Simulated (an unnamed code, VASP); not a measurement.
# What r²SCAN cost for SnTe2

The system is a crystal of composition SnTe2. A relaxation of cell and atoms at the r²SCAN+rVV10 level (6 atoms, 6×6×6 k mesh) finished in 2.7 min in the unnamed code, on 2 threads of an Intel Xeon at 2.7 GHz.

Starting cell: 6 atoms, space group I4_1/amd, edges of 6.452 Å, angles of 123.2°, 123.2° and 84.6°, 29.99 Å³ per atom. Relaxation of cell and atoms, run with the unnamed code. Further output: fields on a grid. Settings: plane waves to 500 eV with PAW; a 6×6×6 k mesh; no spin polarisation. r²SCAN+rVV10 took 2.7 min on 2 threads of an Intel Xeon at 2.7 GHz. Result: relaxed volume 30.81 Å³/atom, no gap.

The cell is the same as at the start above. Single point with forces, stress and fields on a grid, run with VASP 6.6.1. Settings: plane waves to 520 eV with PAW (Sn_d, Te); a 6×6×6 k mesh; no spin polarisation; PBEsol. Result: no gap, pressure 0.0 GPa, largest force 0.007 eV/Å.

A busy host probably lengthened the run of PBEsol.

The r²SCAN+rVV10 run was launched with `dft run input.yaml --threads 2 --pin off --max-ram 2211MiB --backend cpu --events-out ev --progress --plain --runs-dir out`.

Times are wall-clock times, each measured once on a host shared with other jobs, which makes it rough. The times of the unnamed code are those of a development build of December 2026. Results belong to these settings; their convergence is not shown here.
